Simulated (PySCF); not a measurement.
How long does MP2 take for CH9AsSi2?

CH9AsSi2 (SMILES C[SiH2][AsH][SiH3]) has 13 atoms, and is taken here as neutral and with spin multiplicity 1. A run at the MP2/def2-SVP level (127 basis functions) finished in 40 s in PySCF, on 1 thread of an AMD EPYC 7R43 (Zen 3). Every run below took under a minute.

Neighbour distances include: Si–As 2.32 to 2.33 Å, Si–C 1.90 Å, As–H 1.51 Å, Si–H 1.47 Å. Single points with forces, computed with PySCF 2.14.0. Each one ran with 1 thread of an AMD EPYC 7R43 (Zen 3).

Method  Basis                     Energy (hartree)  Correlation energy (hartree)  HOMO–LUMO gap (eV)  Dipole (D)  Wall time  Notes
BLYP    def2-SVP (127 functions)  −2857.88686       –                             5.76                0.89        47 s
HF      def2-SVP (127 functions)  −2854.70075       –                             13.22               0.86        20 s
B3LYP   6-31G* (106 functions)    −2858.16102       –                             7.12                0.96        52 s       Cartesian functions
PBE0    def2-SVP (127 functions)  −2857.33629       –                             7.64                0.92        57 s
MP2     def2-SVP (127 functions)  −2855.29175       −0.59100                      –                   –           40 s       20 frozen orbitals

On like hardware and at like settings, PBE0/def2-SVP took about 1.2 times as long as BLYP/def2-SVP, and MP2/def2-SVP about 0.85 times. A ratio under one can come from fewer iterations or a quieter host. No ratio to BLYP/def2-SVP is drawn for B3LYP/6-31G*, since the runs differ in settings.

The MP2/def2-SVP run was launched with:
    OMP_NUM_THREADS=1 python calc.py

Each time is the wall time of a single run on a shared host, where other jobs can slow it. Results belong to these settings; their convergence is not shown here.
